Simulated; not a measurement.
Timings for C2H5NaSi: HF and r²SCAN

C2H5NaSi has 9 atoms, and is taken here as neutral and with spin multiplicity 1. A run at the r²SCAN-D4/def2-SVP level (86 basis functions) finished in 1.6 s, on 2 threads of an Arm Neoverse V1.

Neighbour distances include: Na–Si 2.91 Å, Na–C 2.99 Å, C–C 1.20 Å, Si–H 1.48 Å. Single points, computed with an electronic-structure code. Hardware for each run: 2 threads of an Arm Neoverse V1.

Method     Basis                    Energy (hartree)  Wall time  Notes
r²SCAN-D4  def2-SVP (86 functions)  −530.48195        1.6 s      no search from other starts
HF         STO-3G (33 functions)    −522.87282        0.12 s

No ratio is drawn from the two times, since the runs differ in settings.

The r²SCAN-D4/def2-SVP run was launched with:
    dft run input.yaml --threads 2 --pin off --max-ram 4350MiB --events-out events.jsonl --progress --plain --runs-dir runs

Times are wall-clock times, each measured once on a host shared with other jobs, which makes it rough. The times of the program are those of a development build of December 2026. Unless noted, its times include a search for a lower state from other starts. Results belong to these settings; their convergence is not shown here.
